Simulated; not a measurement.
# Sn2SiH2ClF at 2 levels of theory: results, times and hardware

Sn2SiH2ClF has 7 atoms, and is taken here as neutral and with spin multiplicity 1. A run at the r²SCAN-D4/def2-SVP level (112 basis functions) finished in 1.3 s, on 2 threads of an Intel Xeon 6975P-C (Granite Rapids).

Neighbour distances include: Sn–Sn 2.92 Å, Sn–Cl 2.56 to 2.57 Å, Sn–Si 2.52 Å, Si–F 1.62 Å. Single points, run with an electronic-structure code. Each one ran with 2 threads of an Intel Xeon 6975P-C (Granite Rapids).
- r²SCAN-D4 (def2-SVP, 112 functions; no search from other starts; core potential): 1.3 s; energy −1279.15932 hartree, HOMO–LUMO gap 1.93 eV
- HF (STO-3G, 79 functions): 0.88 s; energy −12765.97791 hartree

No ratio is drawn from the two times, since the runs differ in settings.

The r²SCAN-D4/def2-SVP run was launched with `dft run input.yaml --threads 2 --pin off --max-ram 4350MiB --events-out events.jsonl --progress --plain --runs-dir runs`.

Times are wall-clock times, each measured once on a shared host, where other jobs can slow it. The program was a development build of December 2026, and later builds may differ in speed. Unless noted, its times include a search for a lower state from other starts. The results hold for the settings shown, and need not be converged.
